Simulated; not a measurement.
C6H18N3OV: results and run times by method

C6H18N3OV (SMILES C[N](C)[V](=[O])([N](C)C)[N](C)C) has 29 atoms, and is taken here as neutral and with spin multiplicity 1. A run at the CCSD(T)/def2-TZVPP level (626 basis functions) needed 2.2 min, on one NVIDIA H100 GPU and 11 threads of an AMD EPYC 7R13 (Zen 3).

Neighbour distances: V–O 1.57 Å, V–N 1.85 Å, C–N 1.44 Å, C–H 1.09 to 1.10 Å. Single points, computed with an electronic-structure code. Each one ran with one NVIDIA H100 GPU and 11 threads of an AMD EPYC 7R13 (Zen 3).

Method     Basis                        Energy (hartree)  Correlation energy (hartree)  HOMO–LUMO gap (eV)  Dipole (D)  Wall time  Notes
LDA        def2-TZVPP (626 functions)   −1417.02777       –                             2.61                –           3.7 s
revPBE-D4  def2-TZVPP (626 functions)   −1423.10554       –                             2.68                –           3.8 s
B97M-V     def2-TZVPP (626 functions)   −1422.97934       –                             2.94                –           5.5 s
r²SCAN-D4  def2-TZVPP (626 functions)   −1422.97285       –                             2.89                2.89        6.0 s      also forces
BHLYP-D4   def2-TZVPP (626 functions)   −1422.87463       –                             6.73                –           7.0 s
HSE06-D4   def2-TZVPP (626 functions)   −1422.44008       –                             3.87                –           6.5 s
PBE0-D4    def2-TZVPP (626 functions)   −1422.47605       –                             4.63                –           6.0 s
B2PLYP     def2-TZVPP (626 functions)   −1422.69792       –                             –                   –           8.5 s      15 frozen orbitals
MP2        def2-QZVPP (1203 functions)  −1421.71836       −2.79092                      –                   –           13 s       15 frozen orbitals
RPA@PBE    def2-TZVPP (626 functions)   −1422.75472       −4.04225                      –                   –           8.0 s      15 frozen orbitals
CCSD(T)    def2-TZVPP (626 functions)   −1421.63515       −2.74722                      –                   –           2.2 min    15 frozen orbitals

No ratio to LDA/def2-TZVPP is drawn for the higher levels, because of different settings or a GPU on a shared host.

The CCSD(T)/def2-TZVPP run was launched with:
    dft run in.yaml --threads 11 --pin off --events-out ev --progress --plain --max-ram 174080MiB --backend cuda --devices 0, --max-vram 75GiB

Times are wall-clock times, each measured once on a shared host, where other jobs can slow it. The times of the program are those of a development build of December 2026. Unless noted, its times include a search for a lower state from other starts. The results hold for the settings shown, and need not be converged.
